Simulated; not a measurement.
# Timings for BSiH5O2: r²SCAN, CCSD(T) and more

BSiH5O2 (SMILES OBO[SiH3]) has 9 atoms, and is taken here as neutral and with spin multiplicity 1. A run at the CCSD(T)/def2-TZVP level (160 basis functions) finished in 37 s, on 2 threads of an Arm Neoverse V1. Every run below took under a minute.

Neighbour distances include: Si–O 1.67 Å, B–O 1.36 to 1.37 Å, Si–H 1.49 to 1.50 Å, O–H 0.97 Å. Single points, computed with an electronic-structure code. Each one ran with 2 threads of an Arm Neoverse V1.
- PBE0 (def2-TZVPD, 205 functions; also forces): 5.7 s; energy −467.68879 hartree, HOMO–LUMO gap 8.79 eV, dipole 2.09 D
- CCSD(T) (def2-TZVP, 160 functions; 8 frozen orbitals): 37 s; energy −467.22873 hartree, correlation energy −0.74206 hartree

No ratio is drawn from the two times, since the runs differ in settings.

Another geometry was used too. Neighbour distances include: Si–O 1.62 Å, B–O 1.33 to 1.35 Å, Si–H 1.46 Å, O–H 0.96 Å. Single point, computed with an electronic-structure code. Settings: def2-SVP (85 functions); no search from other starts. r²SCAN-D4 took 1.4 s on 2 threads of an Arm Neoverse V1. Result: energy −467.57155 hartree.

The CCSD(T)/def2-TZVP run was launched with `dft run input.yaml --threads 2 --pin off --max-ram 4350MiB --events-out events.jsonl --progress --plain --runs-dir runs`.

Each time is the wall time of a single run on a host shared with other jobs, which makes it rough. The times of the program are those of a development build of December 2026. Unless noted, its times include a search for a lower state from other starts. Results belong to these settings; their convergence is not shown here.
